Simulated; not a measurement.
# How long does CCSD(T) take for C2H5BOZn?

C2H5BOZn has 10 atoms, and is taken here as neutral and with spin multiplicity 1. A run at the CCSD(T)/def2-TZVPP level (258 basis functions) needed 3.4 min, on 4 threads of an Arm Neoverse V2. Every run below took under five minutes.

Neighbour distances include: Zn–O 1.96 Å, Zn–C 2.04 Å, Zn–B 2.28 Å, B–O 1.33 Å. Single points, run with an electronic-structure code. Each one ran with 4 threads of an Arm Neoverse V2.

| Method | Basis | Energy (hartree) | Correlation energy (hartree) | HOMO–LUMO gap (eV) | Dipole (D) | Wall time | Notes |
| --- | --- | --- | --- | --- | --- | --- | --- |
| BLYP-D4 | def2-TZVPP (258 functions) | −1958.80584 | – | 2.23 | – | 2.5 s |  |
| revPBE-D4 | def2-TZVPP (258 functions) | −1958.61562 | – | 2.27 | – | 2.0 s |  |
| B97M-V | def2-TZVPP (258 functions) | −1958.40107 | – | 2.44 | – | 9.5 s |  |
| r²SCAN-D4 | def2-TZVPP (258 functions) | −1958.64999 | – | 2.56 | 3.08 | 5.0 s | also forces |
| BHLYP-D4 | def2-TZVPP (258 functions) | −1958.62345 | – | 5.45 | – | 3.6 s |  |
| HSE06-D4 | def2-TZVPP (258 functions) | −1958.29297 | – | 3.25 | – | 3.5 s |  |
| PBE0-D4 | def2-TZVPP (258 functions) | −1958.30446 | – | 4.00 | – | 3.2 s |  |
| PBE-QIDH | def2-TZVPP (258 functions) | −1958.02335 | – | – | – | 7.0 s | 13 frozen orbitals |
| MP2 | def2-QZVPP (478 functions) | −1957.37588 | −1.27597 | – | – | 28 s | 13 frozen orbitals |
| RPA@PBE | def2-TZVPP (258 functions) | −1957.71690 | −1.75172 | – | – | 7.0 s | 13 frozen orbitals |
| CCSD(T) | def2-TZVPP (258 functions) | −1957.26880 | −1.21915 | – | – | 3.4 min | 13 frozen orbitals |

With matching settings and hardware, PBE-QIDH/def2-TZVPP took about 2.8 times as long as BLYP-D4/def2-TZVPP, RPA@PBE/def2-TZVPP about 2.8 times and CCSD(T)/def2-TZVPP about 82 times. No ratio to BLYP-D4/def2-TZVPP is drawn for r²SCAN-D4/def2-TZVPP or MP2/def2-QZVPP, since the runs differ in settings.

The CCSD(T)/def2-TZVPP run was launched with `dft run in.yaml --threads 4 --pin off --events-out ev --progress --plain --max-ram 10444MiB`.

Each time is the wall time of a single run on a shared host, where other jobs can slow it. The program was a development build of December 2026, and later builds may differ in speed. Unless noted, its times include a search for a lower state from other starts. The results hold for the settings shown, and need not be converged.
